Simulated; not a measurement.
# How long does r²SCAN take for C2H11BN2Si?

C2H11BN2Si (SMILES BN[SiH2]N(C)C) has 17 atoms, and is taken here as neutral and with spin multiplicity 1. A run at the r²SCAN-D4/def2-SVP level (143 basis functions) finished in 0.86 s, on 4 threads of an Intel Xeon 6975P-C (Granite Rapids). Every run below took under ten seconds.

Neighbour distances include: Si–N 1.72 to 1.74 Å, C–N 1.44 Å, B–N 1.39 Å, Si–H 1.47 Å. Single points, run with an electronic-structure code. Each one ran with 4 threads of an Intel Xeon 6975P-C (Granite Rapids).

| Method | Basis | Energy (hartree) | Wall time | Notes |
| --- | --- | --- | --- | --- |
| r²SCAN-D4 | def2-SVP (143 functions) | −506.32234 | 0.86 s | no search from other starts |
| HF | STO-3G (45 functions) | −498.75991 | 0.12 s |  |

No cost ratio is given, since the runs differ in settings.

The r²SCAN-D4/def2-SVP run was launched with `dft run input.yaml --threads 4 --pin off --max-ram 7830MiB --events-out events.jsonl --progress --plain --runs-dir runs`.

Times are wall-clock times, each measured once on a host shared with other jobs, which makes it rough. The times of the program are those of a development build of December 2026. Unless noted, its times include a search for a lower state from other starts. The results hold for the settings shown, and need not be converged.
